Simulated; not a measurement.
# What HF and r²SCAN cost for CS2Si

CS2Si (SMILES C12=S3#S1=[Si]23) has 4 atoms, and is taken here as neutral and with spin multiplicity 1. A run at the r²SCAN-D4/def2-SVP level (68 basis functions) finished in 2.1 s, on 1 thread of an Arm Neoverse V2.

Neighbour distances: S–S 2.05 Å, Si–S 2.42 Å, C–S 1.86 Å, Si–C 1.91 Å. Single points, computed with an electronic-structure code. Each run used 1 thread of an Arm Neoverse V2.

| Method | Basis | Energy (hartree) | Wall time | Notes |
| --- | --- | --- | --- | --- |
| r²SCAN-D4 | def2-SVP (68 functions) | −1123.38101 | 2.1 s | no search from other starts |
| HF | STO-3G (32 functions) | −1109.18081 | 0.14 s |  |

No ratio is drawn from the two times, since the runs differ in settings.

The r²SCAN-D4/def2-SVP run was launched with `dft run input.yaml --threads 1 --pin off --max-ram 2610MiB --events-out events.jsonl --progress --plain --runs-dir runs`.

Each time is the wall time of a single run on a host shared with other jobs, which makes it rough. The program was a development build of December 2026, and later builds may differ in speed. Unless noted, its times include a search for a lower state from other starts. Results belong to these settings; their convergence is not shown here.
